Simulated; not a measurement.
# CH3FMgS: results and run times by method

CH3FMgS (SMILES [F][Mg-]1[CH2][SH+]1) has 7 atoms, and is taken here as neutral and with spin multiplicity 1. A run at the CCSD(T)/def2-TZVP level (149 basis functions) needed 1.7 min, on 1 thread of an Intel Xeon at 2.5 GHz (Skylake/Cascade Lake). Every run below took under five minutes.

Neighbour distances include: Mg–S 2.80 Å, C–S 1.89 Å, Mg–F 1.78 Å, Mg–C 2.08 Å. Single points, run with an electronic-structure code. Hardware for each run: 1 thread of an Intel Xeon at 2.5 GHz (Skylake/Cascade Lake).

| Method | Basis | Energy (hartree) | Correlation energy (hartree) | HOMO–LUMO gap (eV) | Dipole (D) | Wall time | Notes |
| --- | --- | --- | --- | --- | --- | --- | --- |
| PBE0 | def2-TZVPD (185 functions) | −737.76336 | – | 5.20 | 2.42 | 18 s | also forces |
| CCSD(T) | def2-TZVP (149 functions) | −737.17257 | −0.85951 | – | – | 1.7 min | 8 frozen orbitals |

No cost ratio is given, since the runs differ in settings.

The CCSD(T)/def2-TZVP run was launched with `dft run input.yaml --threads 1 --pin off --max-ram 2610MiB --events-out events.jsonl --progress --plain --runs-dir runs`.

Each time is the wall time of a single run on a shared host, where other jobs can slow it. The program was a development build of December 2026, and later builds may differ in speed. Unless noted, its times include a search for a lower state from other starts. The results hold for the settings shown, and need not be converged.
